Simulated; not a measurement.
The cost of calculations on BH4O2Cl

BH4O2Cl has 8 atoms, and is taken here as neutral and with spin multiplicity 1. A geometry optimisation at the PBE0-D4/6-31G* level (72 basis functions) finished in 15 s, on 2 threads of an AMD EPYC 9R45 (Zen 5). Every run below took under a minute.

Neighbour distances at the start: B–Cl 1.77 Å, B–O 1.34 Å, O–H 0.97 to 0.98 Å, B–H 1.19 Å. No bond of normal length joins BH2OCl and H2O, which come within 1.87 Å. Geometry optimisation, run with an electronic-structure code. Settings: 6-31G* (72 functions). PBE0-D4 took 15 s on 2 threads of an AMD EPYC 9R45 (Zen 5). Result: energy −637.61504 hartree, dipole 3.91 D.

Neighbour distances at the start: B–Cl 1.78 Å, B–O 1.36 Å, O–H 0.98 to 0.99 Å, B–H 1.20 Å. No bond of normal length joins BH2OCl and H2O, which come within 1.87 Å. Geometry optimisation, computed with an electronic-structure code. Settings: def2-SVP (80 functions). BLYP took 15 s on 2 threads of an Arm Neoverse V1. Result: energy −637.65803 hartree, dipole 1.70 D.

The PBE0-D4/6-31G* run was launched with:
    dft run input.yaml --threads 2 --pin off --max-ram 3072MiB --backend cpu --events-out ev --progress --plain --runs-dir out

Each time is the wall time of a single run on a host shared with other jobs, which makes it rough. The times of the program are those of a development build of December 2026. Unless noted, its times include a search for a lower state from other starts. The results hold for the settings shown, and need not be converged.
